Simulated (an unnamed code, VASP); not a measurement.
# What PBE0 cost for LiPN2

The system is a crystal of composition LiPN2. A run at the PBE0 level (8 atoms, 3×3×3 k mesh) took 11 min in VASP, with 1 MPI rank on an AMD EPYC 7R13 (Zen 3).

Starting cell: 8 atoms, space group I-42d, edges of 4.609, 4.609 and 4.845 Å, angles of 61.6°, 61.6° and 90°, 9.52 Å³ per atom. Relaxation of cell and atoms, run with the unnamed code. Further output: DOS, Bader charges, populations and fields on a grid. Settings: plane waves to 500 eV with PAW; a 6×6×6 k mesh; no spin polarisation; started from an earlier run; r²SCAN. Result: relaxed volume 9.29 Å³/atom, gap 4.35 eV.

Another cell: 8 atoms, space group I-42d, edges of 4.580, 4.580 and 4.815 Å, angles of 61.6°, 61.6° and 90°, 9.34 Å³ per atom. Single point with forces and stress, run with VASP 6.6.1. Settings: plane waves to 650 eV with PAW (Li_sv, N, P); a 3×3×3 k mesh; no spin polarisation. PBE0 took 11 min with 1 MPI rank on an AMD EPYC 7R13 (Zen 3). Result: gap 6.18 eV, pressure −5.2 GPa, largest force 0.508 eV/Å.

The forces show that the atoms are well away from equilibrium. The time of PBE0 includes a first step with PBE, which took 15 s.

Each step of the PBE0 run was launched with `mpirun -np 1 vasp_std > vasp.out`.

Times are wall-clock times, each measured once on a shared host, where other jobs can slow it. The unnamed code was a development build of December 2026. Gaps are read on the k mesh, which can miss the band edges. Results belong to these settings; their convergence is not shown here.
